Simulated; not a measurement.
# Si2OClF: results and run times by method

Si2OClF (SMILES O=[Si](F)[Si]Cl) has 5 atoms, and is taken here as neutral and with spin multiplicity 3, which need not be its ground state. A run at the r²SCAN-D4/def2-SVP level (82 basis functions) finished in 7.2 s, on 1 thread of an AMD EPYC (Zen 3).

Neighbour distances: Si–Cl 2.05 Å, Si–Si 2.24 Å, Si–F 1.61 Å, Si–O 1.51 Å. Single points, run with an electronic-structure code. Settings: unrestricted. Hardware for each run: 1 thread of an AMD EPYC (Zen 3).

| Method | Basis | Energy (hartree) | Wall time | Notes |
| --- | --- | --- | --- | --- |
| r²SCAN-D4 | def2-SVP (82 functions) | −1213.66088 | 7.2 s | no search from other starts |
| HF | STO-3G (37 functions) | −1197.61114 | 3.9 s |  |

No cost ratio is given, since the runs differ in settings. ⟨S²⟩ of the unrestricted determinant reaches 2.41, against 2.00 for a pure spin state.

The r²SCAN-D4/def2-SVP run was launched with `dft run input.yaml --threads 1 --pin off --max-ram 2610MiB --events-out events.jsonl --progress --plain --runs-dir runs`.

Each time is the wall time of a single run on a shared host, where other jobs can slow it. The program was a development build of December 2026, and later builds may differ in speed. Unless noted, its times include a search for a lower state from other starts. The results hold for the settings shown, and need not be converged.
